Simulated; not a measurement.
# Timings for C16H16Hf: PBE, CCSD(T) and more

C16H16Hf has 33 atoms, and is taken here as neutral and with spin multiplicity 1. A run at the CCSD(T)/def2-SVP level (336 basis functions) finished in 49 s, on one NVIDIA H100 GPU and 2 threads of an AMD EPYC 7R13 (Zen 3), building on an earlier run. Every run below took under a minute.

Neighbour distances: Hf–C 2.21 to 2.57 Å, C–C 1.24 to 1.50 Å, C–H 1.08 to 1.11 Å. Single points, run with an electronic-structure code. Settings: core potential; started from an earlier run. Hardware for each run: one NVIDIA H100 GPU and 2 threads of an AMD EPYC 7R13 (Zen 3).

| Method | Basis | Energy (hartree) | Correlation energy (hartree) | HOMO–LUMO gap (eV) | Wall time | Notes |
| --- | --- | --- | --- | --- | --- | --- |
| PBE-D4 | def2-SVP (336 functions) | −666.10456 | – | 3.09 | 10 s |  |
| revPBE-D4 | def2-TZVP (632 functions) | −667.51779 | – | 3.10 | 17 s | no search from other starts; density fitting |
| r²SCAN-D4 | def2-TZVP (632 functions) | −667.21208 | – | 3.37 | 20 s | no search from other starts; density fitting |
| PBE0-D4 | def2-TZVP (632 functions) | −666.80568 | – | 4.85 | 13 s | no search from other starts; density fitting |
| B2PLYP | def2-TZVP (632 functions) | −666.86515 | – | – | 17 s | 16 frozen orbitals; no search from other starts; density fitting |
| MP2 | def2-TZVP (632 functions) | −665.72300 | −2.88037 | – | 16 s | 16 frozen orbitals; no search from other starts |
| RPA@PBE | def2-TZVP (632 functions) | −667.14725 | −4.46475 | – | 25 s | 16 frozen orbitals; no search from other starts |
| CCSD(T) | def2-SVP (336 functions) | −664.75446 | −2.59630 | – | 49 s | 16 frozen orbitals; no search from other starts |

No ratio to PBE-D4/def2-SVP is drawn for the higher levels, since the runs differ in settings. A busy host probably lengthened the runs of revPBE-D4/def2-TZVP, r²SCAN-D4/def2-TZVP and B2PLYP/def2-TZVP.

The CCSD(T)/def2-SVP run was launched with `dft run in.yaml --threads 2 --pin off --events-out ev --progress --plain --max-ram 32768MiB --backend cuda --devices 0, --max-vram 18GiB`.

Each time is the wall time of a single run on a host shared with other jobs, which makes it rough. Other jobs may have used the GPU too. The times of the program are those of a development build of December 2026. Unless noted, its times include a search for a lower state from other starts. The results hold for the settings shown, and need not be converged.
